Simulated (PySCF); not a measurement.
How long does B3LYP take for C6H12ClFO?

C6H12ClFO (SMILES CCC(COC)C(F)Cl) has 21 atoms, and is taken here as neutral and with spin multiplicity 1. An NMR calculation at the B3LYP/pcSseg-1 level (220 basis functions) finished in 37 s in PySCF, on 1 thread of an Intel Xeon Platinum 8488C (Sapphire Rapids).

Neighbour distances include: C–Cl 1.79 Å, C–F 1.36 Å, C–O 1.39 to 1.40 Å, C–C 1.52 to 1.53 Å. NMR calculations, run with PySCF 2.14.0 (with in-house routines). Settings: pcSseg-1 (220 functions); density fitting. Each run used 1 thread of an Intel Xeon Platinum 8488C (Sapphire Rapids).

Method  Mean C shielding (ppm)  Mean H shielding (ppm)  HOMO–LUMO gap (eV)  Wall time  Notes
B3LYP   123.7                   28.87                   8.12                37 s
PBE0    130.5                   28.68                   8.38                38 s       continuum solvent, dimethylsulfoxide

No ratio is drawn from the two times, since the runs differ in settings.

Each time is the wall time of a single run on a host shared with other jobs, which makes it rough. Results belong to these settings; their convergence is not shown here.
